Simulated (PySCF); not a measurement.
# How long does B3LYP take for GeSiH5OBr?

GeSiH5OBr (SMILES [GeH3][O][SiH2]Br) has 9 atoms, and is taken here as neutral and with spin multiplicity 1. An NMR calculation at the B3LYP/pcSseg-2 level (275 basis functions) needed 35 s in PySCF, on 1 thread of an Arm Neoverse V2. Every run below took under a minute.

Neighbour distances include: Si–Br 2.24 Å, Ge–O 1.79 Å, Si–O 1.64 Å, Ge–H 1.53 to 1.54 Å. NMR calculations, computed with PySCF 2.14.0 (with in-house routines). Settings: pcSseg-2 (275 functions); density fitting. Each one ran with 1 thread of an Arm Neoverse V2.
- B97-D: 41 s; mean H shielding 25.79 ppm, HOMO–LUMO gap 5.85 eV
- PBE: 39 s; mean H shielding 25.45 ppm, HOMO–LUMO gap 5.71 eV
- B3LYP: 35 s; mean H shielding 25.92 ppm, HOMO–LUMO gap 7.40 eV
- PBE0: 37 s; mean H shielding 25.76 ppm, HOMO–LUMO gap 7.86 eV
- WP04: 36 s; mean H shielding 26.76 ppm, HOMO–LUMO gap 7.30 eV

With matching settings and hardware, PBE0 took about as long as PBE.

Times are wall-clock times, each measured once on a shared host, where other jobs can slow it. The results hold for the settings shown, and need not be converged.
